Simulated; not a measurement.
# The cost of calculations on YbN

The system is a crystal of composition YbN. A relaxation of cell and atoms at the r²SCAN level (2 atoms, 15×15×15 k mesh) needed 9.9 s, on 3 threads of an Intel Xeon 6975P-C (Granite Rapids).

Starting cell: 2 atoms, space group Fm-3m, edges of 3.484 Å, angles of 60°, 14.95 Å³ per atom. Relaxations of cell and atoms, run with an electronic-structure code. Further output: fields on a grid. Settings: a 15×15×15 k mesh; no spin polarisation.

| Method | Basis | Relaxed volume (Å³/atom) | Gap (eV) | Wall time | Hardware |
| --- | --- | --- | --- | --- | --- |
| PBEsol | PAW, 420 eV | 13.24 | none | 15 s | 3 threads, Intel Xeon Platinum 8259CL (Cascade Lake) |
| r²SCAN | PAW, 500 eV | 13.58 | none | 9.9 s | 3 threads, Intel Xeon 6975P-C (Granite Rapids) |

No ratio is drawn from the two times, since the runs differ in hardware and settings.

The r²SCAN run was launched with `dft run input.yaml --threads 3 --pin off --max-ram 9216MiB --backend cpu --events-out ev --progress --plain --runs-dir out`.

Each time is the wall time of a single run on a shared host, where other jobs can slow it. The times of the program are those of a development build of December 2026. Results belong to these settings; their convergence is not shown here.
